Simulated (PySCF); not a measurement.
# How long does B3LYP take for C9H12F3NO3?

C9H12F3NO3 (SMILES CC(=O)N1CCCC1C(=O)OCC(F)(F)F) has 28 atoms, and is taken here as neutral and with spin multiplicity 1. An NMR calculation at the B3LYP/pcSseg-1 level (332 basis functions) took 5.6 min in PySCF, on 1 thread of an Intel Xeon Platinum 8259CL (Cascade Lake). Every run below took under ten minutes.

Neighbour distances include: C–F 1.34 Å, C–O 1.20 to 1.41 Å, C–N 1.35 to 1.46 Å, C–C 1.51 to 1.53 Å. NMR calculations, run with PySCF 2.14.0 (with in-house routines). Settings: pcSseg-1 (332 functions); density fitting. Each one ran with 1 thread of an Intel Xeon Platinum 8259CL (Cascade Lake).
- PBE: 9.5 min; mean C shielding 99.1 ppm, mean H shielding 28.64 ppm, HOMO–LUMO gap 4.87 eV
- B3LYP: 5.6 min; mean C shielding 97.5 ppm, mean H shielding 28.87 ppm, HOMO–LUMO gap 6.94 eV
- PBE0: 6.3 min; mean C shielding 103.9 ppm, mean H shielding 28.75 ppm, HOMO–LUMO gap 7.42 eV

No ratio to PBE is drawn for B3LYP or PBE0, because of possibly different loads on the hosts. A busy host probably lengthened the runs of PBE, B3LYP and PBE0.

Times are wall-clock times, each measured once on a shared host, where other jobs can slow it. Results belong to these settings; their convergence is not shown here.
